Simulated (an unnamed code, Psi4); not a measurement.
# C2H3IO at 13 levels of theory: results, times and hardware

C2H3IO (SMILES CC(=O)I) has 7 atoms, and is taken here as neutral and with spin multiplicity 3, which need not be its ground state. A run at the CCSD(T)/def2-SVP level (83 basis functions) took 2.4 min in the unnamed code, on 1 thread of an Arm Neoverse V2.

Neighbour distances: C–I 2.20 Å, C–O 1.18 Å, C–C 1.49 Å, C–H 1.09 Å. Single points, computed with the unnamed code. Settings: def2-SVP (83 functions); unrestricted; core potential. Each run used 1 thread of an Arm Neoverse V2.

| Method | Energy (hartree) | Correlation energy (hartree) | Wall time | Notes |
| --- | --- | --- | --- | --- |
| BLYP | −450.56977 | – | 35 s |  |
| PBE | −450.48284 | – | 44 s |  |
| r²SCAN | −450.70632 | – | 54 s |  |
| HF | −448.74365 | – | 12 s |  |
| B3LYP | −450.76762 | – | 26 s |  |
| PBE0 | −450.51309 | – | 28 s |  |
| ωB97M-V | −450.58498 | – | 3.4 min |  |
| PBE-QIDH | −450.15022 | – | 23 s | 7 frozen orbitals |
| MP2 | −449.26716 | −0.52351 | 31 s | 7 frozen orbitals |
| RPA@PBE | −449.57412 | −0.88396 | 66 s | 7 frozen orbitals |
| CCSD(T) | −449.33057 | −0.58692 | 2.4 min | 7 frozen orbitals |

No ratio to PBE is drawn for the higher levels, because of different settings or searches for a lower state. MP2 gives 89 % of the correlation energy of CCSD(T).

The geometry is the same as above. Single points, run with Psi4 1.11. Settings: def2-SVP (83 functions); unrestricted; core potential.

| Method | Energy (hartree) | Correlation energy (hartree) | Dipole (D) | Notes |
| --- | --- | --- | --- | --- |
| revPBE | −450.67451 | – | 1.84 |  |
| r²SCAN | −450.69841 | – | 2.52 |  |
| B3LYP | −450.76074 | – | 2.46 |  |
| B2PLYP | −450.22545 | – | – | 7 frozen orbitals; density fitting for correlation |
| MP2 | −449.26716 | −0.52351 | – | 7 frozen orbitals |

The CCSD(T) run was launched with `dft run input.yaml --threads 1 --pin off --max-ram 3480MiB --events-out events.jsonl --progress --plain --runs-dir runs`.

Each time is the wall time of a single run on a shared host, where other jobs can slow it. The unnamed code was a development build of December 2026, and later builds may differ in speed. Unless noted, its times include a search for a lower state from other starts. Results belong to these settings; their convergence is not shown here.
